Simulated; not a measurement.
# What r²SCAN and B2PLYP cost for C7H9N

C7H9N (SMILES Cc1ccc(C)nc1) has 17 atoms, and is taken here as neutral and with spin multiplicity 3, which need not be its ground state. A run at the B2PLYP/6-31G* level (130 basis functions) needed 69 s, on 2 threads of an AMD EPYC 7R13 (Zen 3). Every run below took under five minutes.

Neighbour distances: C–N 1.33 Å, C–C 1.38 to 1.50 Å, C–H 1.08 to 1.09 Å. Single points with forces, run with an electronic-structure code. Hardware for each run: 2 threads of an AMD EPYC 7R13 (Zen 3).

| Method | Basis | Energy (hartree) | Dipole (D) | Wall time | Notes |
| --- | --- | --- | --- | --- | --- |
| r²SCAN-D3(BJ)-ATM | def2-mTZVPP (202 functions) | −326.67736 | 1.09 | 2.8 min | restricted open-shell |
| B2PLYP | 6-31G* (130 functions) | −326.37717 | – | 69 s | 8 frozen orbitals; unrestricted |

No ratio is drawn from the two times, since the runs differ in settings.

Another geometry was used too. Neighbour distances: C–N 1.33 to 1.34 Å, C–C 1.39 to 1.50 Å, C–H 1.08 to 1.09 Å. Single point with forces, run with an electronic-structure code. Settings: def2-TZVP (302 functions); unrestricted. B3LYP-D4 took 2.2 min on 4 threads of an Intel Xeon at 2.5 GHz (Skylake/Cascade Lake). Result: energy −326.91950 hartree, dipole 1.91 D.

The B2PLYP/6-31G* run was launched with `dft run in.yaml --threads 2 --pin off --events-out ev --progress --plain --max-ram 31744MiB --backend cpu`.

Each time is the wall time of a single run on a shared host, where other jobs can slow it. The times of the program are those of a development build of December 2026. Unless noted, its times include a search for a lower state from other starts. The results hold for the settings shown, and need not be converged.
